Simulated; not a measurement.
# Y2FeB2N at 2 levels of theory: results, times and hardware

The system is a crystal of composition Y2FeB2N. A run at the r²SCAN level (6 atoms, 10×10×4 k mesh) finished in 37 s, on 1 thread of an Intel Xeon Platinum 8488C (Sapphire Rapids). Every run below took under five minutes.

Cell: 6 atoms, space group P4mm, edges of 3.548, 3.548 and 7.330 Å, angles of 90°, 15.38 Å³ per atom. Single points with forces and stress, run with an electronic-structure code. Settings: a 10×10×4 k mesh; no spin polarisation. Each run used 1 thread of an Intel Xeon Platinum 8488C (Sapphire Rapids).
- PBE (plane waves to 420 eV with PAW; started from an earlier run; also bands on a path, DOS, Bader charges, populations and fields on a grid): 2.0 min; no gap, pressure 0.0 GPa, largest force 0.003 eV/Å
- r²SCAN (plane waves to 500 eV with PAW): 37 s; no gap, pressure −1.4 GPa, largest force 0.396 eV/Å

No ratio is drawn from the two times, since the runs differ in settings.

The r²SCAN run was launched with `dft run input.yaml --threads 1 --pin off --max-ram 2560MiB --backend cpu --events-out ev --progress --plain --runs-dir out`.

Times are wall-clock times, each measured once on a shared host, where other jobs can slow it. The program was a development build of December 2026, and later builds may differ in speed. The results hold for the settings shown, and need not be converged.
